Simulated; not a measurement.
# What r²SCAN and CCSD(T) cost for CaSiOI

CaSiOI (SMILES [I][Ca-]1[O+]=[Si]1) has 4 atoms, and is taken here as neutral and with spin multiplicity 2. A run at the CCSD(T)/def2-SVP level (82 basis functions) finished in 79 s, on 1 thread of an AMD EPYC (Zen 3).

Neighbour distances: Ca–I 2.86 Å, Ca–Si 3.07 Å, Ca–O 2.13 Å, Si–O 1.61 Å. Single points, run with an electronic-structure code. Settings: unrestricted; core potential. Hardware for each run: 1 thread of an AMD EPYC (Zen 3).

| Method | Basis | Energy (hartree) | Correlation energy (hartree) | Dipole (D) | Wall time | Notes |
| --- | --- | --- | --- | --- | --- | --- |
| PBE0 | def2-TZVPD (178 functions) | −1339.81710 | – | 3.63 | 57 s | also forces |
| MP2 | def2-TZVPP (159 functions) | −1338.41654 | −1.01271 | – | 65 s | 15 frozen orbitals |
| CCSD(T) | def2-SVP (82 functions) | −1337.63743 | −0.52763 | – | 79 s | 15 frozen orbitals |

No ratio to PBE0/def2-TZVPD is drawn for MP2/def2-TZVPP or CCSD(T)/def2-SVP, since the runs differ in settings.

Another geometry was used too. Neighbour distances: Ca–I 2.96 Å, Ca–Si 2.70 Å, Ca–O 2.43 Å, Si–O 1.53 Å. Single point, run with an electronic-structure code. Settings: def2-SVP (82 functions); unrestricted; no search from other starts; core potential. r²SCAN-D4 took 17 s on 1 thread of an AMD EPYC (Zen 3). Result: energy −1339.88215 hartree.

The CCSD(T)/def2-SVP run was launched with `dft run input.yaml --threads 1 --pin off --max-ram 2610MiB --events-out events.jsonl --progress --plain --runs-dir runs`.

Each time is the wall time of a single run on a shared host, where other jobs can slow it. The program was a development build of December 2026, and later builds may differ in speed. Unless noted, its times include a search for a lower state from other starts. The results hold for the settings shown, and need not be converged.
